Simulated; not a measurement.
# Timings for In4AsN3: PBE, HSE06 and more

The system is a crystal of composition In4AsN3. A run at the HSE06 level (8 atoms, 4×4×4 k mesh) finished in 93 s, on 4 threads of an Arm Neoverse V2.

Cell: 8 atoms, space group P-43m, edges of 5.273 Å, angles of 90°, 18.33 Å³ per atom. Single points with forces and stress, computed with an electronic-structure code. Settings: no spin polarisation.
- PBE (plane waves to 420 eV with PAW; 6×6×6 mesh; also bands on a path): 7.9 s on 4 threads of an Arm Neoverse V2; no gap, pressure 3.3 GPa, largest force 0.015 eV/Å
- r²SCAN (plane waves to 500 eV with PAW; 4×4×4 mesh): 7.2 s on 2 threads of an Arm Neoverse V2; no gap, pressure 0.0 GPa, largest force 0.000 eV/Å
- HSE06 (plane waves to 420 eV with PAW; 4×4×4 mesh; also bands on a path): 93 s on 4 threads of an Arm Neoverse V2; no gap, pressure −0.7 GPa, largest force 0.022 eV/Å

No ratio to PBE is drawn for r²SCAN or HSE06, since the runs differ in hardware or settings.

Starting cell: 8 atoms, space group P-43m, edges of 5.331 Å, angles of 90°, 18.94 Å³ per atom. Relaxation of cell and atoms, computed with an electronic-structure code. Settings: plane waves to 500 eV with PAW; a 4×4×4 k mesh; no spin polarisation. r²SCAN took 18 s on 4 threads of an Arm Neoverse V2. Result: relaxed volume 18.33 Å³/atom, no gap.

The HSE06 run was launched with `dft run input.yaml --threads 4 --pin off --max-ram 6451MiB --backend cpu --events-out ev --progress --plain --runs-dir out`.

Each time is the wall time of a single run on a host shared with other jobs, which makes it rough. The program was a development build of December 2026, and later builds may differ in speed. The results hold for the settings shown, and need not be converged.
